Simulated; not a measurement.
# How long does r²SCAN take for GaSi2H7O?

GaSi2H7O (SMILES [SiH2]=[O+][GaH2-][SiH3]) has 11 atoms, and is taken here as neutral and with spin multiplicity 1. A run at the r²SCAN-D4/def2-SVP level (117 basis functions) took 1.2 s, on 2 threads of an Intel Xeon 6975P-C (Granite Rapids).

Neighbour distances include: Ga–Si 2.38 Å, Ga–O 2.14 Å, Si–O 1.52 Å, Ga–H 1.59 Å. Single points, run with an electronic-structure code. Each one ran with 2 threads of an Intel Xeon 6975P-C (Granite Rapids).

| Method | Basis | Energy (hartree) | HOMO–LUMO gap (eV) | Wall time | Notes |
| --- | --- | --- | --- | --- | --- |
| r²SCAN-D4 | def2-SVP (117 functions) | −2582.65177 | 2.18 | 1.2 s | no search from other starts |
| HF | STO-3G (48 functions) | −2549.94316 | – | 0.20 s |  |

No ratio is drawn from the two times, since the runs differ in settings.

The r²SCAN-D4/def2-SVP run was launched with `dft run input.yaml --threads 2 --pin off --max-ram 4350MiB --events-out events.jsonl --progress --plain --runs-dir runs`.

Each time is the wall time of a single run on a host shared with other jobs, which makes it rough. The program was a development build of December 2026, and later builds may differ in speed. Unless noted, its times include a search for a lower state from other starts. Results belong to these settings; their convergence is not shown here.
